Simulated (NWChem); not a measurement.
# CH8BSi at 4 levels of theory: results, times and hardware

CH8BSi (SMILES [BH3-]C[SiH3]) has 11 atoms, and is taken here with a charge of −1 and with spin multiplicity 1. A run at the CCSD(T)/6-311G** level (110 basis functions) finished in 5.9 min in NWChem, on 1 thread of an Intel Xeon Platinum 8259CL (Cascade Lake). Every run below took under ten minutes.

Neighbour distances include: Si–C 1.86 Å, B–C 1.67 Å, Si–H 1.48 to 1.50 Å, C–H 1.10 Å. Single points, run with NWChem 7.3.0. Each run used 1 thread of an Intel Xeon Platinum 8259CL (Cascade Lake).
- HF (def2-SVP, 86 functions; also forces): 20 s; energy −355.98671 hartree, HOMO–LUMO gap 14.10 eV
- B3LYP (STO-3G, 27 functions; also forces): 20 s; energy −353.06190 hartree, HOMO–LUMO gap 12.05 eV
- PBE0 (def2-SVP, 86 functions; also forces): 58 s; energy −356.91436 hartree, HOMO–LUMO gap 7.82 eV
- CCSD(T) (6-311G**, 110 functions; 7 frozen orbitals): 5.9 min; energy −356.61392 hartree, correlation energy −0.46562 hartree

No ratio to HF/def2-SVP is drawn for B3LYP/STO-3G, PBE0/def2-SVP or CCSD(T)/6-311G**, since the runs differ in settings. The highest filled level lies above zero in at least one run, where the extra charge is then held only by the finite basis.

The CCSD(T)/6-311G** run was launched with `nwchem ch8bsi.nw > ch8bsi.out`.

Times are wall-clock times, each measured once on a host shared with other jobs, which makes it rough. Results belong to these settings; their convergence is not shown here.
